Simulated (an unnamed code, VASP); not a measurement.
# CuBiO3 at 2 levels of theory: results, times and hardware

The system is a crystal of composition CuBiO3. A run at the r²SCAN level (10 atoms, 5×5×5 k mesh) took 11 min in VASP, with 1 MPI rank on an Intel Xeon Platinum 8559C (Emerald Rapids).

Starting cell: 5 atoms, space group Pm-3m, edges of 3.863 Å, angles of 90°, 11.53 Å³ per atom. Relaxation of cell and atoms, computed with the unnamed code. Further output: populations and fields on a grid. Settings: plane waves to 420 eV with PAW; a 10×10×10 k mesh; spin-polarised; PBE. Result: relaxed volume 11.49 Å³/atom, no gap.

Another cell: 10 atoms, space group Pm-3m, edges of 5.412 Å, angles of 60°, 11.21 Å³ per atom. Single point with populations, computed with VASP 6.6.1. Settings: plane waves to 660 eV with PAW (Bi_d, Cu, O); a 5×5×5 k mesh; spin-polarised. r²SCAN took 11 min with 1 MPI rank on an Intel Xeon Platinum 8559C (Emerald Rapids). Result: gap 0.46 eV, pressure −1.5 GPa.

The time of r²SCAN includes a first step with PBE, which took 3.1 min.

Each step of the r²SCAN run was launched with `mpirun -np 1 vasp_std > vasp.out`.

Each time is the wall time of a single run on a shared host, where other jobs can slow it. The unnamed code was a development build of December 2026. Gaps are read on the k mesh, which can miss the band edges. Some runs may not have reached the lowest state. The results hold for the settings shown, and need not be converged.
